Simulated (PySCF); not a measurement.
# The cost of calculations on C8H9N

C8H9N (SMILES [H]N=CC1=CC=CC12CC2) has 18 atoms, and is taken here as neutral and with spin multiplicity 1. An NMR calculation at the PBE0/pcSseg-0 level (99 basis functions) took 16 s in PySCF, on 1 thread of an Arm Neoverse N1. Every run below took under a minute.

Neighbour distances: C–N 1.27 Å, C–C 1.35 to 1.52 Å, N–H 1.02 Å, C–H 1.07 to 1.09 Å. NMR calculations, computed with PySCF 2.14.0 (with in-house routines). Settings: density fitting.

| Method | Basis | Mean C shielding (ppm) | Mean H shielding (ppm) | HOMO–LUMO gap (eV) | Wall time | Hardware |
| --- | --- | --- | --- | --- | --- | --- |
| PBE | def2-SVP (171 functions) | 97.9 | 26.61 | 2.93 | 36 s | 1 thread, Arm Neoverse V1 |
| B97-2 | pcSseg-1 (198 functions) | 87.2 | 26.69 | 4.41 | 32 s | 1 thread, Arm Neoverse V1 |
| PBE0 | pcSseg-0 (99 functions) | 91.2 | 27.85 | 4.82 | 16 s | 1 thread, Arm Neoverse N1 |

No ratio to PBE/def2-SVP is drawn for B97-2/pcSseg-1 or PBE0/pcSseg-0, since the runs differ in hardware or settings.

Each time is the wall time of a single run on a host shared with other jobs, which makes it rough. The results hold for the settings shown, and need not be converged.
